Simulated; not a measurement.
# Timings for CHGeO: PBE, CCSDT(Q) and more

CHGeO has 4 atoms, and is taken here as neutral and with spin multiplicity 2. A run at the CCSDT(Q)/cc-pVTZ level (117 basis functions) needed 69 s, on one NVIDIA H100 GPU and 2 threads of an AMD EPYC 7R13 (Zen 3). Every run below took under five minutes.

Neighbour distances: Ge–C 1.77 Å, C–O 1.29 Å, O–H 0.97 Å. Single points, computed with an electronic-structure code.

| Method | Basis | Energy (hartree) | Correlation energy (hartree) | Wall time | Hardware | Notes |
| --- | --- | --- | --- | --- | --- | --- |
| PBE | cc-pVTZ (117 functions) | −2190.46949 | – | 3.4 s | 1 × NVIDIA H100 + 2 threads, AMD EPYC 7R13 (Zen 3) | unrestricted |
| r²SCAN | cc-pVTZ (117 functions) | −2190.83596 | – | 3.3 s | 1 × NVIDIA H100 + 2 threads, AMD EPYC 7R13 (Zen 3) | unrestricted |
| HF | cc-pVTZ (117 functions) | −2188.65290 | – | 14 s | 1 thread, AMD EPYC 7R13 (Zen 3) | unrestricted |
| B3LYP | cc-pVTZ (117 functions) | −2190.95165 | – | 3.2 s | 1 × NVIDIA H100 + 2 threads, AMD EPYC 7R13 (Zen 3) | unrestricted |
| PBE0 | cc-pVTZ (117 functions) | −2190.51265 | – | 2.2 s | 1 × NVIDIA H100 + 2 threads, AMD EPYC 7R13 (Zen 3) | unrestricted |
| ωB97M-V | cc-pVTZ (117 functions) | −2190.75301 | – | 4.8 s | 1 × NVIDIA H100 + 2 threads, AMD EPYC 7R13 (Zen 3) | unrestricted |
| PBE-QIDH | cc-pVTZ (117 functions) | −2190.10520 | – | 3.6 s | 1 × NVIDIA H100 + 2 threads, AMD EPYC 7R13 (Zen 3) | 16 frozen orbitals; unrestricted |
| MP2 | STO-3G (29 functions) | −2180.39776 | −0.10300 | 0.90 s | 1 thread, Arm Neoverse V2 | no frozen orbitals; unrestricted; scalar-relativistic |
| RPA@PBE | cc-pVTZ (117 functions) | −2189.35959 | −0.75826 | 8.0 s | 1 × NVIDIA H100 + 2 threads, AMD EPYC 7R13 (Zen 3) | 16 frozen orbitals; unrestricted |
| SC-NEVPT2(9,9) | cc-pVDZ (60 functions) | −2188.91297 | – | 7.5 s | 1 thread, Arm Neoverse V2 | frozen core; restricted open-shell |
| CCSD(T) | cc-pVTZ (117 functions) | −2189.15543 | −0.50618 | 23 s | 1 × NVIDIA H100 + 2 threads, AMD EPYC 7R13 (Zen 3) | 16 frozen orbitals; unrestricted |
| CCSDT(Q) | cc-pVTZ (117 functions) | −2189.15916 | −0.50991 | 69 s | 1 × NVIDIA H100 + 2 threads, AMD EPYC 7R13 (Zen 3) | 16 frozen orbitals; unrestricted |

No ratio to PBE/cc-pVTZ is drawn for the higher levels, because of different hardware or settings or searches for a lower state. Some correlated runs don't start from the lowest Hartree–Fock determinant. ⟨S²⟩ of the unrestricted determinant reaches 1.34, against 0.75 for a pure spin state. CCSDT(Q)/cc-pVTZ lies 3.73 millihartree below CCSD(T)/cc-pVTZ. The T1 diagnostic reaches 0.065, so coupled cluster is less dependable here than usual.

The CCSDT(Q)/cc-pVTZ run was launched with `dft run in.yaml --threads 2 --pin off --events-out ev --progress --plain --max-ram 24576MiB --backend cuda --devices 0, --max-vram 18GiB`.

Each time is the wall time of a single run on a host shared with other jobs, which makes it rough. Other jobs may have used the GPU too. The program was a development build of December 2026, and later builds may differ in speed. Unless noted, its times include a search for a lower state from other starts. Results belong to these settings; their convergence is not shown here.
